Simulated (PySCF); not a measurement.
# What PBE0 and B3LYP cost for C4H13NSi

C4H13NSi (SMILES CCN[SiH](C)C) has 19 atoms, and is taken here as neutral and with spin multiplicity 1. An NMR calculation at the B3LYP/pcSseg-1 level (174 basis functions) took 29 s in PySCF, on 1 thread of an AMD EPYC.

Neighbour distances include: Si–N 1.74 Å, Si–C 1.88 Å, C–N 1.45 Å, C–C 1.52 Å. NMR calculations, run with PySCF 2.14.0 (with in-house routines). Settings: pcSseg-1 (174 functions); density fitting. Each run used 1 thread of an AMD EPYC.
- B3LYP: 29 s; mean C shielding 164.5 ppm, mean H shielding 30.30 ppm, HOMO–LUMO gap 7.19 eV
- PBE0 (also field gradients and fields on a grid): 46 s; mean C shielding 170.2 ppm, mean H shielding 30.19 ppm, HOMO–LUMO gap 7.73 eV

No cost ratio is given, since the runs differ in settings.

Times are wall-clock times, each measured once on a host shared with other jobs, which makes it rough. Results belong to these settings; their convergence is not shown here.
